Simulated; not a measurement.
# How long does CCSD(T) take for NbH2O2Cl3?

NbH2O2Cl3 (SMILES [OH][Nb]([OH])([Cl])([Cl])[Cl]) has 8 atoms, and is taken here as neutral and with spin multiplicity 1. A run at the CCSD(T)/def2-TZVPP level (272 basis functions) needed 9.5 s, on one NVIDIA H100 GPU and 2 threads of an AMD EPYC 7R13 (Zen 3). Every run below took under ten seconds.

Neighbour distances: Nb–Cl 2.27 to 2.38 Å, Nb–O 1.87 Å, O–H 0.96 Å. Single points, run with an electronic-structure code. Settings: core potential. Hardware for each run: one NVIDIA H100 GPU and 2 threads of an AMD EPYC 7R13 (Zen 3).

| Method | Basis | Energy (hartree) | Correlation energy (hartree) | HOMO–LUMO gap (eV) | Dipole (D) | Wall time | Notes |
| --- | --- | --- | --- | --- | --- | --- | --- |
| PBE-D4 | def2-TZVPP (272 functions) | −1588.96037 | – | 3.56 | 0.89 | 3.8 s | also forces |
| r²SCAN-D4 | def2-TZVPP (272 functions) | −1589.52166 | – | 3.91 | 0.89 | 4.5 s | also forces |
| PBE0-D4 | def2-TZVPP (272 functions) | −1589.01348 | – | 5.65 | – | 3.7 s |  |
| ωB97M-V | def2-TZVPP (272 functions) | −1589.42684 | – | 9.91 | 0.87 | 8.0 s | also forces |
| ωB97X-V | def2-TZVPP (272 functions) | −1589.32862 | – | 10.08 | – | 6.5 s |  |
| B2PLYP | def2-TZVPP (272 functions) | −1589.06876 | – | – | – | 4.7 s | 17 frozen orbitals |
| MP2 | def2-QZVPP (465 functions) | −1587.85166 | −1.67838 | – | – | 5.5 s | 17 frozen orbitals |
| CCSD(T) | def2-TZVPP (272 functions) | −1587.74862 | −1.62585 | – | – | 9.5 s | 17 frozen orbitals |

No ratio to PBE-D4/def2-TZVPP is drawn for the higher levels, because of different settings or a GPU on a shared host.

Another geometry was used too. Neighbour distances: Nb–Cl 2.28 to 2.33 Å, Nb–O 1.86 to 1.88 Å, O–H 0.96 Å. Single points, run with an electronic-structure code. Settings: def2-TZVPP (272 functions); core potential. Hardware for each run: 4 threads of an Arm Neoverse V2.

| Method | Energy (hartree) | Correlation energy (hartree) | HOMO–LUMO gap (eV) | Wall time | Notes |
| --- | --- | --- | --- | --- | --- |
| LDA | −1584.01271 | – | 3.16 | 1.9 s |  |
| RPA@PBE | −1588.34692 | −2.33397 | – | 8.0 s | 17 frozen orbitals |

At the same numerical settings on the same kind of machine, RPA@PBE took about 4.3 times as long as LDA.

The CCSD(T)/def2-TZVPP run was launched with `dft run in.yaml --threads 2 --pin off --events-out ev --progress --plain --max-ram 22528MiB --backend cuda --devices 0, --max-vram 18GiB`.

Each time is the wall time of a single run on a shared host, where other jobs can slow it. Other jobs may have used the GPU too. The program was a development build of December 2026, and later builds may differ in speed. Unless noted, its times include a search for a lower state from other starts. Results belong to these settings; their convergence is not shown here.
